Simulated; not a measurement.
# Timings for CH5Si2: PBE, CCSD(T) and more

CH5Si2 has 8 atoms, and is taken here with a charge of +1 and with spin multiplicity 1. A run at the CCSD(T)/def2-TZVPP level (185 basis functions) took 22 s, on 2 threads of an Arm Neoverse V1. Every run below took under a minute.

Neighbour distances: Si–C 1.74 Å, Si–H 1.47 Å, C–H 1.09 Å. Single points, computed with an electronic-structure code. Settings: def2-TZVPP (185 functions). Hardware for each run: 2 threads of an Arm Neoverse V1.
- PBE-D4: 1.9 s; energy −619.43940 hartree
- r²SCAN-D4: 3.8 s; energy −619.71388 hartree
- B3LYP-D4: 2.2 s; energy −619.85306 hartree
- PBE0-D4: 2.4 s; energy −619.50095 hartree, HOMO–LUMO gap 5.10 eV
- ωB97M-V: 7.5 s; energy −619.72554 hartree
- CCSD(T) (11 frozen orbitals): 22 s; energy −618.80961 hartree, correlation energy −0.43381 hartree

At the same numerical settings on the same kind of machine, r²SCAN-D4 took about 2.0 times as long as PBE-D4, ωB97M-V about 4.1 times and CCSD(T) about 12 times.

The CCSD(T) run was launched with `dft run in.yaml --threads 2 --pin off --events-out ev --progress --plain --max-ram 4352MiB`.

Each time is the wall time of a single run on a host shared with other jobs, which makes it rough. The times of the program are those of a development build of December 2026. Unless noted, its times include a search for a lower state from other starts. Results belong to these settings; their convergence is not shown here.
